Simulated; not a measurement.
# The cost of calculations on CH3SiZn

CH3SiZn has 6 atoms, and is taken here with a charge of −1 and with spin multiplicity 1. A run at the r²SCAN-D4/def2-SVPD level (102 basis functions) needed 5.7 s, on 1 thread of an AMD EPYC (Zen 3).

Neighbour distances include: Zn–Si 2.51 Å, Zn–C 2.22 Å, Si–C 1.70 Å, Zn–H 1.62 Å. Single points, run with an electronic-structure code. Each run used 1 thread of an AMD EPYC (Zen 3).

| Method | Basis | Energy (hartree) | HOMO–LUMO gap (eV) | Wall time | Notes |
| --- | --- | --- | --- | --- | --- |
| r²SCAN-D4 | def2-SVPD (102 functions) | −2108.20677 | 1.93 | 5.7 s | no search from other starts |
| HF | STO-3G (35 functions) | −2081.62324 | – | 4.5 s |  |

No cost ratio is given, since the runs differ in settings.

The r²SCAN-D4/def2-SVPD run was launched with `dft run input.yaml --threads 1 --pin off --max-ram 2610MiB --events-out events.jsonl --progress --plain --runs-dir runs`.

Each time is the wall time of a single run on a host shared with other jobs, which makes it rough. The program was a development build of December 2026, and later builds may differ in speed. Unless noted, its times include a search for a lower state from other starts. The results hold for the settings shown, and need not be converged.
